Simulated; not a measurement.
Timings for RbTlBr2: PBEsol and r²SCAN

The system is a crystal of composition RbTlBr2. A relaxation of cell and atoms at the r²SCAN+rVV10 level (8 atoms, 4×4×4 k mesh) took 9.1 min, on 2 threads of an AMD EPYC 7R13 (Zen 3). Every run below took under ten minutes.

Starting cell: 8 atoms, space group I-42d, edges of 9.176 Å, angles of 132.2°, 132.2° and 70°, 52.03 Å³ per atom. Relaxation of cell and atoms, computed with an electronic-structure code. Further output: fields on a grid. Settings: plane waves to 500 eV with PAW; a 4×4×4 k mesh; no spin polarisation. r²SCAN+rVV10 took 9.1 min on 2 threads of an AMD EPYC 7R13 (Zen 3). Result: relaxed volume 52.15 Å³/atom, gap 3.48 eV.

Starting cell: 8 atoms, space group I-42d, edges of 8.349 Å, angles of 131.5°, 131.5° and 71.1°, 40.01 Å³ per atom. Relaxation of cell and atoms, computed with an electronic-structure code. Further output: fields on a grid. Settings: plane waves to 420 eV with PAW; a 4×4×4 k mesh; no spin polarisation. PBEsol took 37 s on 2 threads of an AMD EPYC 7R13 (Zen 3). Result: relaxed volume 52.03 Å³/atom, gap 3.24 eV.

The r²SCAN+rVV10 run was launched with:
    dft run input.yaml --threads 2 --pin off --max-ram 20275MiB --backend cpu --events-out ev --progress --plain --runs-dir out

Times are wall-clock times, each measured once on a host shared with other jobs, which makes it rough. The program was a development build of December 2026, and later builds may differ in speed. Gaps are read on the k mesh, which can miss the band edges. Results belong to these settings; their convergence is not shown here.
